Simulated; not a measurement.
Timings for CHFOSe: B97M-V and B3LYP5

CHFOSe has 5 atoms, and is taken here with a charge of +1 and with spin multiplicity 2. A run at the B3LYP5/def2-mTZVP level (101 basis functions) finished in 13 s, on 2 threads of an Arm Neoverse V1.

Neighbour distances: C–Se 1.77 Å, C–F 1.31 Å, C–O 1.31 Å, O–H 0.97 Å. Single points with forces, run with an electronic-structure code. Settings: restricted open-shell. Each one ran with 2 threads of an Arm Neoverse V1.

Method  Basis                        Energy (hartree)  Wall time
B97M-V  aug-cc-pVDZ (114 functions)  −2614.47457       92 s
B3LYP5  def2-mTZVP (101 functions)   −2614.85531       13 s

No ratio is drawn from the two times, since the runs differ in settings.

The B3LYP5/def2-mTZVP run was launched with:
    dft run in.yaml --threads 2 --pin off --events-out ev --progress --plain --max-ram 4352MiB

Each time is the wall time of a single run on a host shared with other jobs, which makes it rough. The program was a development build of December 2026, and later builds may differ in speed. Unless noted, its times include a search for a lower state from other starts. The results hold for the settings shown, and need not be converged.
